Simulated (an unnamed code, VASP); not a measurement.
# How long does r²SCAN take for Na3Li5S4?

The system is a periodic cell of composition Na3Li5S4. A run at the r²SCAN level (96 atoms, 1×1×1 shifted k mesh) finished in 1.9 h in VASP, with 4 MPI ranks on an Intel Xeon 6975P-C (Granite Rapids).

Cell: 96 atoms, space group P1, edges of 12.000 Å, angles of 90°, 18.00 Å³ per atom. Single points with forces, stress and fields on a grid, run with VASP 6.6.1. Settings: a 1×1×1 shifted k mesh; no spin polarisation; symmetry off.
- PBEsol (plane waves to 750 eV with PAW (Li_sv, Na_pv, S)): 25 min with 4 MPI ranks on an AMD EPYC 7R13 (Zen 3); gap 3.57 eV, pressure 0.0 GPa, largest force 0.029 eV/Å
- r²SCAN (plane waves to 830 eV with PAW (Li_sv, Na_pv, S)): 1.9 h with 4 MPI ranks on an Intel Xeon 6975P-C (Granite Rapids); gap 4.28 eV, pressure 0.3 GPa, largest force 0.106 eV/Å

No ratio is drawn from the two times, since the runs differ in hardware and settings. The time of r²SCAN includes a first step with PBE, which took 34 min.

The cell is the same as above. Single point with forces, populations and analysis of states, run with the unnamed code. Settings: plane waves to 500 eV with PAW; a 1×1×1 shifted k mesh; no spin polarisation; symmetry off; r²SCAN on one NVIDIA GB300 GPU and 8 threads of an Arm Neoverse V2. Result: gap 4.26 eV, largest force 0.099 eV/Å.

Each step of the r²SCAN (VASP) run was launched with `mpirun -np 4 vasp_std > vasp.out`.

Times are wall-clock times, each measured once on a shared host, where other jobs can slow it. The unnamed code was a development build of December 2026. Gaps are read on the k mesh, which can miss the band edges. Results belong to these settings; their convergence is not shown here.
